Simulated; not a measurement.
# What HF and r²SCAN cost for C3H8Si

C3H8Si (SMILES CCC=[SiH2]) has 12 atoms, and is taken here as neutral and with spin multiplicity 1. A run at the r²SCAN-D4/def2-SVP level (100 basis functions) finished in 3.6 s, on 2 threads of an AMD EPYC (Zen 3). Every run below took under ten seconds.

Neighbour distances: Si–C 1.75 Å, C–C 1.50 to 1.52 Å, Si–H 1.46 Å, C–H 1.08 to 1.10 Å. Single points, run with an electronic-structure code. Each run used 2 threads of an AMD EPYC (Zen 3).
- r²SCAN-D4 (def2-SVP, 100 functions; no search from other starts): 3.6 s; energy −408.28130 hartree
- HF (STO-3G, 32 functions): 0.63 s; energy −402.37403 hartree

No cost ratio is given, since the runs differ in settings.

The r²SCAN-D4/def2-SVP run was launched with `dft run input.yaml --threads 2 --pin off --max-ram 4350MiB --events-out events.jsonl --progress --plain --runs-dir runs`.

Times are wall-clock times, each measured once on a shared host, where other jobs can slow it. The program was a development build of December 2026, and later builds may differ in speed. Unless noted, its times include a search for a lower state from other starts. Results belong to these settings; their convergence is not shown here.
